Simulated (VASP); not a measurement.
# How long does r²SCAN take for Ge6H2?

The system is a slab of composition Ge6H2. A run at the r²SCAN level (8 atoms, 4×4×1 k mesh) took 31 min in VASP, with 1 MPI rank on a virtual AMD Turin.

Cell: 8 atoms, edges of 4.013, 4.013 and 22.873 Å, angles of 90°, 90° and 120°. Single points with forces and stress, computed with VASP 6.6.1. Settings: no spin polarisation. Each run used 1 MPI rank on a virtual AMD Turin.
- PBEsol (plane waves to 410 eV with PAW (Ge_d, H); 6×6×1 mesh; also fields on a grid): 14 min; gap 0.44 eV, largest force 0.018 eV/Å
- r²SCAN (plane waves to 450 eV with PAW (Ge_d, H); 4×4×1 mesh): 31 min; gap 0.75 eV, largest force 0.176 eV/Å

No cost ratio is given, since the runs differ in settings. The time of r²SCAN includes a first step with PBE, which took 7.0 min. A busy host probably lengthened the runs of PBEsol and r²SCAN.

Each step of the r²SCAN run was launched with `mpirun -np 1 vasp_std > vasp.out`.

Times are wall-clock times, each measured once on a host shared with other jobs, which makes it rough. Gaps lie between the cell's highest filled and lowest empty level on the k mesh. Results belong to these settings; their convergence is not shown here.
